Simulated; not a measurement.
# The cost of calculations on SnSiNHF2

SnSiNHF2 (SMILES F[Si](F)=[N][SnH]) has 6 atoms, and is taken here as neutral and with spin multiplicity 1. A run at the r²SCAN-D4/def2-SVP level (91 basis functions) finished in 2.6 s, on 1 thread of an Intel Xeon Platinum 8259CL (Cascade Lake). Every run below took under ten seconds.

Neighbour distances: Sn–N 2.06 Å, Si–F 1.59 Å, Si–N 1.60 Å, Sn–H 1.89 Å. Single points, computed with an electronic-structure code. Each one ran with 1 thread of an Intel Xeon Platinum 8259CL (Cascade Lake).

| Method | Basis | Energy (hartree) | HOMO–LUMO gap (eV) | Wall time | Notes |
| --- | --- | --- | --- | --- | --- |
| r²SCAN-D4 | def2-SVP (91 functions) | −758.54534 | 2.31 | 2.6 s | no search from other starts; core potential |
| HF | STO-3G (52 functions) | −6499.20194 | – | 1.1 s |  |

No cost ratio is given, since the runs differ in settings.

The r²SCAN-D4/def2-SVP run was launched with `dft run input.yaml --threads 1 --pin off --max-ram 2610MiB --events-out events.jsonl --progress --plain --runs-dir runs`.

Times are wall-clock times, each measured once on a host shared with other jobs, which makes it rough. The times of the program are those of a development build of December 2026. Unless noted, its times include a search for a lower state from other starts. The results hold for the settings shown, and need not be converged.
